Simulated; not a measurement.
# How long does ωB97X take for C2H7AlTe?

C2H7AlTe has 11 atoms, and is taken here with a charge of −1 and with spin multiplicity 2. A run at the ωB97X/def2-SVPD level (155 basis functions) needed 27 s, on 4 threads of an Arm Neoverse V1.

Neighbour distances: Al–Te 2.54 Å, Al–C 1.95 Å, Te–H 1.66 Å, C–H 1.09 to 1.10 Å. Single points with forces, computed with an electronic-structure code. Settings: core potential. Each run used 4 threads of an Arm Neoverse V1.

| Method | Basis | Energy (hartree) | Wall time | Notes |
| --- | --- | --- | --- | --- |
| PBE-D4 | def2-TZVP (191 functions) | −590.68823 | 8.0 s | unrestricted |
| ωB97X | def2-SVPD (155 functions) | −590.77434 | 27 s | restricted open-shell; no search from other starts |

No cost ratio is given, since the runs differ in settings.

The ωB97X/def2-SVPD run was launched with `dft run in.yaml --threads 4 --pin off --events-out ev --progress --plain --max-ram 10444MiB`.

Each time is the wall time of a single run on a host shared with other jobs, which makes it rough. The times of the program are those of a development build of December 2026. Unless noted, its times include a search for a lower state from other starts. The results hold for the settings shown, and need not be converged.
